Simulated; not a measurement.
CH4F3GeN: results and run times by method

CH4F3GeN (SMILES N[CH](F)[GeH]([F])[F]) has 10 atoms, and is taken here as neutral and with spin multiplicity 1. A run at the r²SCAN-D4/def2-SVP level (122 basis functions) took 2.8 s, on 2 threads of an Arm Neoverse V2. Every run below took under ten seconds.

Neighbour distances include: Ge–F 1.78 Å, Ge–C 2.15 Å, C–F 1.36 Å, C–N 1.39 Å. Single points, run with an electronic-structure code. Each one ran with 2 threads of an Arm Neoverse V2.

Method     Basis                     Energy (hartree)  HOMO–LUMO gap (eV)  Wall time  Notes
r²SCAN-D4  def2-SVP (122 functions)  −2471.09715       4.67                2.8 s      no search from other starts
HF         STO-3G (47 functions)     −2439.30580       –                   0.24 s

No ratio is drawn from the two times, since the runs differ in settings.

The r²SCAN-D4/def2-SVP run was launched with:
    dft run input.yaml --threads 2 --pin off --max-ram 5220MiB --events-out events.jsonl --progress --plain --runs-dir runs

Each time is the wall time of a single run on a shared host, where other jobs can slow it. The times of the program are those of a development build of December 2026. Unless noted, its times include a search for a lower state from other starts. Results belong to these settings; their convergence is not shown here.
